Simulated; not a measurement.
# Timings for LaO3: PBE and r²SCAN

The system is a crystal of composition LaO3. A run at the r²SCAN level (8 atoms, 6×6×4 k mesh) needed 12 s, on 1 thread of an Intel Xeon Platinum 8375C (Ice Lake). Every run below took under a minute.

Starting cell: 8 atoms, space group P-3m1, edges of 4.409, 4.409 and 6.355 Å, angles of 90°, 90° and 120°, 13.37 Å³ per atom. Relaxation of cell and atoms, run with an electronic-structure code. Settings: plane waves to 420 eV with PAW; a 6×6×4 k mesh; no spin polarisation. PBE took 50 s on 1 thread of an Intel Xeon Platinum 8375C (Ice Lake). Result: relaxed volume 13.41 Å³/atom, gap 2.52 eV.

Another cell: 8 atoms, space group P-3m1, edges of 4.421, 4.421 and 6.335 Å, angles of 90°, 90° and 120°, 13.41 Å³ per atom. Single point with forces and stress, computed with an electronic-structure code. Settings: plane waves to 500 eV with PAW; a 6×6×4 k mesh; no spin polarisation. r²SCAN took 12 s on 1 thread of an Intel Xeon Platinum 8375C (Ice Lake). Result: gap 2.95 eV, pressure −2.4 GPa, largest force 0.194 eV/Å.

The r²SCAN run was launched with `dft run input.yaml --threads 1 --pin off --max-ram 2560MiB --backend cpu --events-out ev --progress --plain --runs-dir out`.

Times are wall-clock times, each measured once on a host shared with other jobs, which makes it rough. The times of the program are those of a development build of December 2026. Gaps are read on the k mesh, which can miss the band edges. The results hold for the settings shown, and need not be converged.
